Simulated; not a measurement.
# How long does r²SCAN take for Li2HgSiSe4?

The system is a crystal of composition Li2HgSiSe4. A relaxation of cell and atoms at the r²SCAN+rVV10 level (8 atoms, 6×6×6 k mesh) took 86 s, on 4 threads of an Arm Neoverse V1.

Starting cell: 8 atoms, space group I-4, edges of 6.925 Å, angles of 129.8°, 129.8° and 73.7°, 23.91 Å³ per atom. Relaxation of cell and atoms, run with an electronic-structure code. Settings: plane waves to 500 eV with PAW; a 6×6×6 k mesh; no spin polarisation. r²SCAN+rVV10 took 86 s on 4 threads of an Arm Neoverse V1. Result: relaxed volume 23.96 Å³/atom, gap 2.41 eV.

Starting cell: 8 atoms, space group P1, edges of 6.939, 6.909 and 6.983 Å, angles of 129.9°, 130.6° and 73.5°, 23.74 Å³ per atom. Relaxation of cell and atoms, run with an electronic-structure code. Settings: plane waves to 420 eV with PAW; a 4×4×4 k mesh; no spin polarisation. PBEsol took 46 s on 4 threads of an Arm Neoverse V1. Result: relaxed volume 23.92 Å³/atom, gap 1.95 eV.

The r²SCAN+rVV10 run was launched with `dft run input.yaml --threads 4 --pin off --max-ram 4608MiB --backend cpu --events-out ev --progress --plain --runs-dir out`.

Each time is the wall time of a single run on a host shared with other jobs, which makes it rough. The times of the program are those of a development build of December 2026. Gaps are read on the k mesh, which can miss the band edges. The results hold for the settings shown, and need not be converged.
